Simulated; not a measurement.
# AgB2GeH: results and run times by method

AgB2GeH (SMILES B=[B][Ge][Ag]) has 5 atoms, and is taken here as neutral and with spin multiplicity 1. A run at the r²SCAN-D4/def2-SVP level (96 basis functions) took 6.0 s, on 2 threads of an AMD EPYC (Zen 3). Every run below took under a minute.

Neighbour distances: Ag–Ge 2.41 Å, B–Ge 1.83 Å, B–B 1.47 Å, B–H 1.16 Å. Single points, run with an electronic-structure code. Hardware for each run: 2 threads of an AMD EPYC (Zen 3).
- r²SCAN-D4 (def2-SVP, 96 functions; no search from other starts; core potential): 6.0 s; energy −2273.84767 hartree
- HF (STO-3G, 56 functions): 29 s; energy −7247.38786 hartree

No ratio is drawn from the two times, since the runs differ in settings.

The r²SCAN-D4/def2-SVP run was launched with `dft run input.yaml --threads 2 --pin off --max-ram 4350MiB --events-out events.jsonl --progress --plain --runs-dir runs`.

Each time is the wall time of a single run on a shared host, where other jobs can slow it. The program was a development build of December 2026, and later builds may differ in speed. Unless noted, its times include a search for a lower state from other starts. Results belong to these settings; their convergence is not shown here.
